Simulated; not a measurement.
# The cost of calculations on C2H9AlO2

C2H9AlO2 (SMILES C[OH+][AlH-]([CH3])[OH]) has 14 atoms, and is taken here as neutral and with spin multiplicity 1. A run at the CCSD(T)/def2-SVP level (119 basis functions) needed 14 s, on 2 threads of an Intel Xeon Platinum 8259CL (Cascade Lake). Every run below took under a minute.

Neighbour distances include: Al–O 1.77 to 2.00 Å, Al–C 1.96 Å, C–O 1.42 Å, Al–H 1.60 Å. Single points, computed with an electronic-structure code. Each one ran with 2 threads of an Intel Xeon Platinum 8259CL (Cascade Lake).

| Method | Basis | Energy (hartree) | Correlation energy (hartree) | Wall time | Notes |
| --- | --- | --- | --- | --- | --- |
| MP2 | def2-TZVPP (292 functions) | −473.74110 | −0.94411 | 9.0 s | 9 frozen orbitals |
| CCSD(T) | def2-SVP (119 functions) | −473.25857 | −0.82250 | 14 s | 9 frozen orbitals |

No ratio is drawn from the two times, since the runs differ in settings.

Another geometry was used too. Neighbour distances include: Al–O 1.66 to 1.94 Å, Al–C 2.01 Å, C–O 1.41 Å, Al–H 1.55 Å. Single point, computed with an electronic-structure code. Settings: def2-SVP (119 functions); no search from other starts. r²SCAN-D4 took 2.2 s on 2 threads of an Intel Xeon Platinum 8259CL (Cascade Lake). Result: energy −474.15181 hartree, HOMO–LUMO gap 5.94 eV.

The CCSD(T)/def2-SVP run was launched with `dft run input.yaml --threads 2 --pin off --max-ram 5220MiB --events-out events.jsonl --progress --plain --runs-dir runs`.

Times are wall-clock times, each measured once on a shared host, where other jobs can slow it. The program was a development build of December 2026, and later builds may differ in speed. Unless noted, its times include a search for a lower state from other starts. Results belong to these settings; their convergence is not shown here.
